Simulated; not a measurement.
Be6O5: results and run times by method

Be6O5 has 11 atoms, and is taken here as neutral and with spin multiplicity 1. A run at the CCSD(T)/def2-SVP level (124 basis functions) took 20 s, on 4 threads of an Intel Xeon Platinum 8488C (Sapphire Rapids), building on an earlier run. Every run below took under a minute.

Neighbour distances: Be–O 1.44 to 1.66 Å, Be–Be 2.08 to 2.39 Å. Single points, computed with an electronic-structure code. Settings: no search from other starts; started from an earlier run. Hardware for each run: 4 threads of an Intel Xeon Platinum 8488C (Sapphire Rapids).

Method     Basis                      Energy (hartree)  Correlation energy (hartree)  HOMO–LUMO gap (eV)  Dipole (D)  Wall time  Notes
PBE-D4     def2-TZVP (269 functions)  −464.76230        –                             1.51                1.80        2.7 s      also forces
B97M-V     def2-TZVP (269 functions)  −465.34775        –                             1.64                –           8.5 s
r²SCAN-D4  def2-TZVP (269 functions)  −465.10189        –                             1.68                –           3.7 s
PBE0-D4    def2-TZVP (269 functions)  −464.77417        –                             2.75                –           3.9 s
ωB97M-V    def2-TZVP (269 functions)  −465.21554        –                             5.82                –           8.5 s
B2PLYP     def2-TZVP (269 functions)  −465.04903        –                             –                   –           7.5 s      5 frozen orbitals
MP2        def2-TZVP (269 functions)  −464.44401        −1.59496                      –                   –           7.0 s      5 frozen orbitals
CCSD(T)    def2-SVP (124 functions)   −463.40193        −1.14991                      –                   –           20 s       5 frozen orbitals

No ratio to PBE-D4/def2-TZVP is drawn for the higher levels, since the runs differ in settings.

The CCSD(T)/def2-SVP run was launched with:
    dft run in.yaml --threads 4 --pin off --events-out ev --progress --plain --max-ram 4787MiB

Each time is the wall time of a single run on a shared host, where other jobs can slow it. The program was a development build of December 2026, and later builds may differ in speed. The results hold for the settings shown, and need not be converged.
